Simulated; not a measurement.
# C5H7FOSi: results and run times by method

C5H7FOSi (SMILES C#C[SiH2]OC(=C)CF) has 15 atoms, and is taken here as neutral and with spin multiplicity 1. A run at the r²SCAN-D4/def2-SVP level (151 basis functions) finished in 2.3 s, on 4 threads of an Arm Neoverse V1. Every run below took under ten seconds.

Neighbour distances include: Si–O 1.63 Å, Si–C 1.86 Å, C–F 1.37 Å, C–O 1.35 Å. Single points, computed with an electronic-structure code. Hardware for each run: 4 threads of an Arm Neoverse V1.

| Method | Basis | Energy (hartree) | Wall time | Notes |
| --- | --- | --- | --- | --- |
| r²SCAN-D4 | def2-SVP (151 functions) | −658.63875 | 2.3 s | no search from other starts |
| HF | STO-3G (51 functions) | −648.48035 | 0.22 s |  |

No ratio is drawn from the two times, since the runs differ in settings.

The r²SCAN-D4/def2-SVP run was launched with `dft run input.yaml --threads 4 --pin off --max-ram 7830MiB --events-out events.jsonl --progress --plain --runs-dir runs`.

Each time is the wall time of a single run on a host shared with other jobs, which makes it rough. The program was a development build of December 2026, and later builds may differ in speed. Unless noted, its times include a search for a lower state from other starts. The results hold for the settings shown, and need not be converged.
